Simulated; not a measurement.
# What PBE and r²SCAN cost for NbGa3

The system is a crystal of composition NbGa3. A relaxation of cell and atoms at the r²SCAN level (4 atoms, 16×16×16 k mesh) took 4.1 min, on 1 thread of an Intel Xeon Platinum 8559C (Emerald Rapids).

Starting cell: 4 atoms, space group I4/mmm, edges of 5.112 Å, angles of 136.5°, 136.5° and 63.3°, 15.65 Å³ per atom. Relaxations of cell and atoms, computed with an electronic-structure code. Settings: no spin polarisation.

| Method | Basis | k mesh | Relaxed volume (Å³/atom) | Gap (eV) | Wall time | Hardware |
| --- | --- | --- | --- | --- | --- | --- |
| LDA | PAW (an earlier set), 420 eV | 9×9×9 | 15.04 | none | 8.4 s | 2 threads, AMD EPYC 9R45 (Zen 5) |
| PBE | PAW (an earlier set), 420 eV | 9×9×9 | 16.10 | none | 8.3 s | 2 threads, AMD EPYC 9R45 (Zen 5) |
| r²SCAN | PAW, 500 eV | 16×16×16 | 15.67 | none | 4.1 min | 1 thread, Intel Xeon Platinum 8559C (Emerald Rapids) |

No ratio to PBE is drawn for r²SCAN, since the runs differ in hardware and settings.

The r²SCAN run was launched with `dft run input.yaml --threads 1 --pin off --max-ram 2560MiB --backend cpu --events-out ev --progress --plain --runs-dir out`.

Each time is the wall time of a single run on a host shared with other jobs, which makes it rough. The times of the program are those of a development build of December 2026. Results belong to these settings; their convergence is not shown here.
